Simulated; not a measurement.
# Sn6: results and run times by method

Sn6 has 6 atoms, and is taken here as neutral and with spin multiplicity 3, which need not be its ground state. A run at the PBE0-D4/def2-TZVP level (300 basis functions) needed 83 s, on 4 threads of an Arm Neoverse V1.

Neighbour distances: Sn–Sn 2.87 to 3.16 Å. Single points, computed with an electronic-structure code. Settings: def2-TZVP (300 functions); unrestricted; no search from other starts; core potential. Each run used 4 threads of an Arm Neoverse V1.

| Method | Energy (hartree) | Wall time | Notes |
| --- | --- | --- | --- |
| PBE-D4 | −1286.06283 | 16 s | started from an earlier run |
| BHLYP-D4 | −1285.61690 | 92 s | started from an earlier run |
| PBE0-D4 | −1286.08895 | 83 s |  |

No ratio to PBE-D4 is drawn for BHLYP-D4 or PBE0-D4, because of different settings or a start from an earlier run.

The PBE0-D4 run was launched with `dft run in.yaml --threads 4 --pin off --events-out ev --progress --plain --max-ram 6963MiB`.

Times are wall-clock times, each measured once on a shared host, where other jobs can slow it. The program was a development build of December 2026, and later builds may differ in speed. Results belong to these settings; their convergence is not shown here.
